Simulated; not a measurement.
# C3H2Li2 at 2 levels of theory: results, times and hardware

C3H2Li2 has 7 atoms, and is taken here as neutral and with spin multiplicity 1. A run at the r²SCAN-D4/def2-SVP level (70 basis functions) finished in 1.1 s, on 1 thread of an Intel Xeon 6975P-C (Granite Rapids). Every run below took under ten seconds.

Neighbour distances include: C–C 1.26 to 1.33 Å, Li–C 2.00 to 2.33 Å, Li–Li 2.58 Å, C–H 1.09 Å. Single points, run with an electronic-structure code. Each one ran with 1 thread of an Intel Xeon 6975P-C (Granite Rapids).
- r²SCAN-D4 (def2-SVP, 70 functions; no search from other starts): 1.1 s; energy −130.23564 hartree
- HF (STO-3G, 27 functions): 0.12 s; energy −127.88221 hartree

No ratio is drawn from the two times, since the runs differ in settings.

The r²SCAN-D4/def2-SVP run was launched with `dft run input.yaml --threads 1 --pin off --max-ram 2610MiB --events-out events.jsonl --progress --plain --runs-dir runs`.

Times are wall-clock times, each measured once on a host shared with other jobs, which makes it rough. The times of the program are those of a development build of December 2026. Unless noted, its times include a search for a lower state from other starts. The results hold for the settings shown, and need not be converged.
